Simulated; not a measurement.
# How long does HSE06 take for BaBe2P2?

The system is a crystal of composition BaBe2P2. A run at the HSE06 level (5 atoms, 6×6×2 k mesh) needed 16 s, on 4 threads of an Arm Neoverse V2. Every run below took under a minute.

Cell: 5 atoms, space group P-3m1, edges of 3.865, 3.865 and 7.290 Å, angles of 90°, 90° and 120°, 18.87 Å³ per atom. Single points with forces and stress, computed with an electronic-structure code. Settings: no spin polarisation.

| Method | Basis | k mesh | Gap (eV) | Pressure (GPa) | Largest force (eV/Å) | Wall time | Hardware | Notes |
| --- | --- | --- | --- | --- | --- | --- | --- | --- |
| PBE | PAW, 420 eV | 6×6×4 | 0.08 | −0.2 | 0.060 | 1.1 s | 4 threads, Arm Neoverse V2 | also fields on a grid |
| r²SCAN | PAW, 500 eV | 6×6×4 | 0.29 | 0.0 | 0.003 | 4.0 s | 2 threads, Arm Neoverse V2 |  |
| HSE06 | PAW, 420 eV | 6×6×2 | 0.60 | −0.7 | 0.029 | 16 s | 4 threads, Arm Neoverse V2 |  |

No ratio to PBE is drawn for r²SCAN or HSE06, since the runs differ in hardware or settings.

The HSE06 run was launched with `dft run input.yaml --threads 4 --pin off --max-ram 4608MiB --backend cpu --events-out ev --progress --plain --runs-dir out`.

Times are wall-clock times, each measured once on a shared host, where other jobs can slow it. The program was a development build of December 2026, and later builds may differ in speed. Gaps are read on the k mesh, which can miss the band edges. Results belong to these settings; their convergence is not shown here.
